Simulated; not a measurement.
# The cost of calculations on C2H14HfN4O

C2H14HfN4O has 22 atoms, and is taken here as neutral and with spin multiplicity 1. A run at the CCSD(T)/def2-TZVPP level finished in 30 s, on one NVIDIA H100 GPU and 4 threads of an AMD EPYC 7R13 (Zen 3).

Neighbour distances include: Hf–O 2.52 Å, Hf–N 2.05 to 2.12 Å, Hf–C 3.02 Å, C–N 1.44 Å. Single points, run with an electronic-structure code. Settings: def2-TZVPP; core potential. Each run used one NVIDIA H100 GPU and 4 threads of an AMD EPYC 7R13 (Zen 3).

| Method | Energy (hartree) | Dipole (D) | Wall time | Notes |
| --- | --- | --- | --- | --- |
| PBE-D4 | −426.79629 | 1.16 | 2.3 s | also forces |
| r²SCAN-D4 | −427.04257 | 1.22 | 2.6 s | also forces |
| B3LYP-D4 | −427.28324 | 1.24 | 2.3 s | also forces |
| PBE0-D4 | −426.78507 | 1.25 | 2.3 s | also forces |
| ωB97M-V | −426.97922 | 1.27 | 3.9 s | also forces |
| PBE-QIDH | −426.64608 | – | 3.0 s |  |
| MP2 | −426.17020 | – | 2.2 s |  |
| CCSD(T) | −426.29264 | – | 30 s |  |

No ratio to PBE-D4 is drawn for the higher levels, because of different settings or a GPU on a shared host.

Times are wall-clock times, each measured once on a shared host, where other jobs can slow it. Other jobs may have used the GPU too. The program was a development build of December 2026, and later builds may differ in speed. Unless noted, its times include a search for a lower state from other starts. The results hold for the settings shown, and need not be converged.
